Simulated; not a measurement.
# The cost of calculations on WS2ClF

WS2ClF (SMILES [F][W](=[S])(=[S])[Cl]) has 5 atoms, and is taken here as neutral and with spin multiplicity 3, which need not be its ground state. A run at the CCSD(T)/def2-SVP level (100 basis functions) needed 70 s, on 2 threads of an Arm Neoverse V1.

Neighbour distances: W–Cl 2.26 Å, W–S 2.19 Å, W–F 1.86 Å. Single points, computed with an electronic-structure code. Settings: unrestricted; core potential. Hardware for each run: 2 threads of an Arm Neoverse V1.
- MP2 (def2-TZVPP, 213 functions; 16 frozen orbitals): 78 s; energy −1421.84735 hartree, correlation energy −1.23657 hartree
- CCSD(T) (def2-SVP, 100 functions; 16 frozen orbitals): 70 s; energy −1420.95940 hartree, correlation energy −0.93900 hartree

No ratio is drawn from the two times, since the runs differ in settings.

Another geometry was used too. Neighbour distances: W–Cl 2.26 Å, W–S 2.12 Å, W–F 1.85 Å. Single point, computed with an electronic-structure code. Settings: def2-TZVPD (221 functions); unrestricted; core potential. PBE0 took 57 s on 2 threads of an Arm Neoverse V1. Result: energy −1423.21130 hartree.

The CCSD(T)/def2-SVP run was launched with `dft run input.yaml --threads 2 --pin off --max-ram 5220MiB --events-out events.jsonl --progress --plain --runs-dir runs`.

Each time is the wall time of a single run on a shared host, where other jobs can slow it. The times of the program are those of a development build of December 2026. Unless noted, its times include a search for a lower state from other starts. Results belong to these settings; their convergence is not shown here.
